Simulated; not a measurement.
# MnBr2: results and run times by method

MnBr2 has 3 atoms, and is taken here with a charge of −1 and with spin multiplicity 5, which need not be its ground state. A run at the PBE0-D4/def2-TZVPD level (162 basis functions) needed 4.8 s, on 4 threads of an Arm Neoverse V2, building on an earlier run. Every run below took under ten seconds.

Neighbour distances: Mn–Br 2.34 Å. Single points, run with an electronic-structure code. Settings: def2-TZVPD (162 functions); unrestricted; no search from other starts; started from an earlier run. Each run used 4 threads of an Arm Neoverse V2.

| Method | Energy (hartree) | Wall time |
| --- | --- | --- |
| PBE-D4 | −6298.51709 | 2.8 s |
| r²SCAN-D4 | −6299.47517 | 6.5 s |
| PBE0-D4 | −6298.71494 | 4.8 s |

No ratio to PBE-D4 is drawn for r²SCAN-D4 or PBE0-D4, because of a start from an earlier run. The highest filled level lies above zero in at least one run, where the extra charge is then held only by the finite basis. ⟨S²⟩ of the unrestricted determinant reaches 6.20, against 6.00 for a pure spin state.

The PBE0-D4 run was launched with `dft run in.yaml --threads 4 --pin off --events-out ev --progress --plain --max-ram 3916MiB`.

Times are wall-clock times, each measured once on a shared host, where other jobs can slow it. The times of the program are those of a development build of December 2026. The results hold for the settings shown, and need not be converged.
